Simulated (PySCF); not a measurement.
# C2N2Sm at 2 levels of theory: results, times and hardware

C2N2Sm has 5 atoms, and is taken here with a charge of +1 and with spin multiplicity 1. A run at the CAM-B3LYP level (89 basis functions) finished in 3.6 s in PySCF, on 2 threads of an Arm Neoverse V2, building on an earlier run.

Neighbour distances: Sm–N 2.15 Å, Sm–C 3.35 Å, C–N 1.20 Å. Single points with forces, computed with PySCF 2.14.0. Settings: Sm lcecp-1-SVP with ECP51, N def2-SVP, C def2-SVP (89 functions); density fitting; 5 f electrons in the core, outside the multiplicity; started from an earlier run. Each one ran with 2 threads of an Arm Neoverse V2.

| Method | Energy (hartree) | HOMO–LUMO gap (eV) | Wall time |
| --- | --- | --- | --- |
| revPBE | −220.00546 | 2.27 | 3.0 s |
| CAM-B3LYP | −219.88275 | 6.78 | 3.6 s |

No ratio is drawn from the two times, because of a start from an earlier run.

The CAM-B3LYP run was launched with `OMP_NUM_THREADS=2 python run.py`.

Each time is the wall time of a single run on a shared host, where other jobs can slow it. The results hold for the settings shown, and need not be converged.
